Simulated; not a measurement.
# TiH2O2Cl2 at 6 levels of theory: results, times and hardware

TiH2O2Cl2 has 7 atoms, and is taken here with a charge of +1 and with spin multiplicity 2. A run at the CCSD/cc-pVDZ level (117 basis functions) needed 13 min, on 1 thread of an Arm Neoverse V2.

Neighbour distances: Ti–Cl 2.20 Å, Ti–O 1.76 to 1.77 Å, O–H 0.96 Å. Single points, run with an electronic-structure code. Settings: unrestricted. Each run used 1 thread of an Arm Neoverse V2.
- SVWN5 (cc-pVDZ, 117 functions): 38 s; energy −1915.37921 hartree
- HF (cc-pVDZ, 117 functions): 2.2 min; energy −1918.16230 hartree
- B3LYP (6-31G*, 108 functions): 85 s; energy −1921.30991 hartree
- MP2 (cc-pVDZ, 117 functions; 17 frozen orbitals): 2.0 min; energy −1919.15071 hartree, correlation energy −0.98841 hartree
- CCSD (cc-pVDZ, 117 functions; 17 frozen orbitals): 13 min; energy −1919.16637 hartree, correlation energy −1.00408 hartree

No ratio to SVWN5/cc-pVDZ is drawn for B3LYP/6-31G*, MP2/cc-pVDZ or CCSD/cc-pVDZ, because of different settings or searches for a lower state. MP2/cc-pVDZ gives 98 % of the correlation energy of CCSD/cc-pVDZ. The T1 diagnostic reaches 0.056, so coupled cluster is less dependable here than usual.

Neighbour distances at the start: Ti–Cl 2.21 Å, Ti–O 1.76 to 1.77 Å, O–H 0.97 Å. Geometry optimisation, computed with an electronic-structure code. Settings: def2-SVP (105 functions); unrestricted; no search from other starts. r²SCAN-D4 took 77 s on 4 threads of an Arm Neoverse V2. Result: energy −1920.74351 hartree.

The CCSD/cc-pVDZ run was launched with `dft run input.yaml --threads 1 --pin off --max-ram 2610MiB --events-out events.jsonl --progress --plain --runs-dir runs`.

Each time is the wall time of a single run on a host shared with other jobs, which makes it rough. The program was a development build of December 2026, and later builds may differ in speed. Unless noted, its times include a search for a lower state from other starts. Results belong to these settings; their convergence is not shown here.
